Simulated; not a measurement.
# Timings for MgTe2: PBE, CCSD(T) and more

MgTe2 has 3 atoms, and is taken here as neutral and with spin multiplicity 3, which need not be its ground state. A run at the CCSD(T)/def2-TZVPP level (132 basis functions) finished in 32 s, on 4 threads of an Arm Neoverse V2, building on an earlier run. Every run below took under a minute.

Neighbour distances: Te–Te 2.71 Å, Mg–Te 2.83 to 2.84 Å. Single points, run with an electronic-structure code. Settings: unrestricted; no search from other starts; core potential; started from an earlier run. Hardware for each run: 4 threads of an Arm Neoverse V2.

| Method | Basis | Energy (hartree) | Correlation energy (hartree) | Wall time | Notes |
| --- | --- | --- | --- | --- | --- |
| BLYP-D4 | def2-TZVP (132 functions) | −736.09654 | – | 1.4 s |  |
| PBE-D4 | def2-TZVP (132 functions) | −736.05619 | – | 1.8 s |  |
| r²SCAN-D4 | def2-TZVP (132 functions) | −736.37255 | – | 3.9 s |  |
| HF | def2-TZVP (132 functions) | −733.68731 | – | 1.7 s |  |
| B3LYP-D4 | def2-TZVP (132 functions) | −736.38566 | – | 2.0 s |  |
| BHLYP-D4 | def2-TZVP (132 functions) | −736.07545 | – | 2.8 s |  |
| PBE0-D4 | def2-TZVP (132 functions) | −736.10717 | – | 2.2 s |  |
| PBE-QIDH | def2-TZVP (132 functions) | −735.73754 | – | 4.0 s | 9 frozen orbitals |
| MP2 | def2-TZVP (132 functions) | −734.77277 | −1.08546 | 2.1 s | 9 frozen orbitals |
| RPA@PBE | def2-TZVP (132 functions) | −735.07347 | −1.42172 | 3.3 s | 9 frozen orbitals |
| CCSD(T) | def2-TZVPP (132 functions) | −734.75579 | −1.06847 | 32 s | 9 frozen orbitals |

No ratio to PBE-D4/def2-TZVP is drawn for the higher levels, because of different settings or a start from an earlier run.

The CCSD(T)/def2-TZVPP run was launched with `dft run in.yaml --threads 4 --pin off --events-out ev --progress --plain --max-ram 3916MiB`.

Times are wall-clock times, each measured once on a shared host, where other jobs can slow it. The program was a development build of December 2026, and later builds may differ in speed. The results hold for the settings shown, and need not be converged.
